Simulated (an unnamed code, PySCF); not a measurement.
# The cost of calculations on C5H2F4O

C5H2F4O (SMILES Fc1coc(C(F)(F)F)c1) has 12 atoms, and is taken here as neutral and with spin multiplicity 1. A run at the CCSD(T)/def2-SVP level (150 basis functions) took 2.4 min in the unnamed code, on 2 threads of an Intel Xeon at 2.7 GHz.

Neighbour distances: C–F 1.32 to 1.34 Å, C–O 1.35 to 1.36 Å, C–C 1.37 to 1.49 Å, C–H 1.09 Å. Single points, run with the unnamed code. Each run used 2 threads of an Intel Xeon at 2.7 GHz.

| Method | Basis | Energy (hartree) | Correlation energy (hartree) | Wall time | Notes |
| --- | --- | --- | --- | --- | --- |
| MP2 | def2-TZVPP (338 functions) | −665.35266 | −1.99119 | 37 s | 10 frozen orbitals |
| CCSD(T) | def2-SVP (150 functions) | −664.18510 | −1.62663 | 2.4 min | 10 frozen orbitals |

No cost ratio is given, since the runs differ in settings.

Another geometry was used too. Neighbour distances: C–F 1.33 to 1.34 Å, C–O 1.34 Å, C–C 1.37 to 1.49 Å, C–H 1.07 Å. NMR calculation, run with PySCF 2.14.0 (with in-house routines). Settings: pcSseg-1 (180 functions); density fitting; B97-2. Result: mean C shielding 51.5 ppm, mean H shielding 24.52 ppm, HOMO–LUMO gap 6.30 eV.

Neighbour distances: C–F 1.33 to 1.34 Å, C–O 1.34 Å, C–C 1.37 to 1.49 Å, C–H 1.07 Å. Single point, computed with the unnamed code. Settings: def2-SVP (150 functions); no search from other starts. r²SCAN-D4 took 5.1 s on 2 threads of an Intel Xeon at 2.7 GHz. Result: energy −665.48869 hartree, HOMO–LUMO gap 4.92 eV.

The CCSD(T)/def2-SVP run was launched with `dft run input.yaml --threads 2 --pin off --max-ram 5220MiB --events-out events.jsonl --progress --plain --runs-dir runs`.

Each time is the wall time of a single run on a shared host, where other jobs can slow it. The times of the unnamed code are those of a development build of December 2026. Unless noted, its times include a search for a lower state from other starts. The results hold for the settings shown, and need not be converged.
